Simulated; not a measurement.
# Timings for SiNO: r²SCAN, PBE0 and more

SiNO (SMILES [O-][N+]#[Si]) has 3 atoms, and is taken here as neutral and with spin multiplicity 2. A geometry optimisation at the PBE0/def2-TZVP level (99 basis functions) took 13 s, on 1 thread of an Intel Xeon 6975P-C (Granite Rapids).

Neighbour distances: Si–N 1.62 Å, N–O 1.24 Å. Single points, computed with an electronic-structure code. Settings: unrestricted. Each one ran with 1 thread of an AMD EPYC (Zen 3).

| Method | Basis | Energy (hartree) | Wall time | Notes |
| --- | --- | --- | --- | --- |
| r²SCAN-D4 | def2-SVP (46 functions) | −419.08206 | 3.6 s | no search from other starts |
| HF | STO-3G (19 functions) | −413.09524 | 5.1 s |  |

No ratio is drawn from the two times, since the runs differ in settings. ⟨S²⟩ of the unrestricted determinant reaches 1.30, against 0.75 for a pure spin state. A busy host probably lengthened the run of HF/STO-3G.

Neighbour distances at the start: Si–N 1.62 Å, N–O 1.24 Å. Geometry optimisation, run with an electronic-structure code. Settings: def2-TZVP (99 functions); unrestricted. PBE0 took 13 s on 1 thread of an Intel Xeon 6975P-C (Granite Rapids). Result: energy −419.16443 hartree, dipole 1.88 D.

The PBE0/def2-TZVP run was launched with `dft run in.yaml --threads 1 --pin off --events-out ev --progress --plain --max-ram 2176MiB`.

Each time is the wall time of a single run on a shared host, where other jobs can slow it. The program was a development build of December 2026, and later builds may differ in speed. Unless noted, its times include a search for a lower state from other starts. The results hold for the settings shown, and need not be converged.
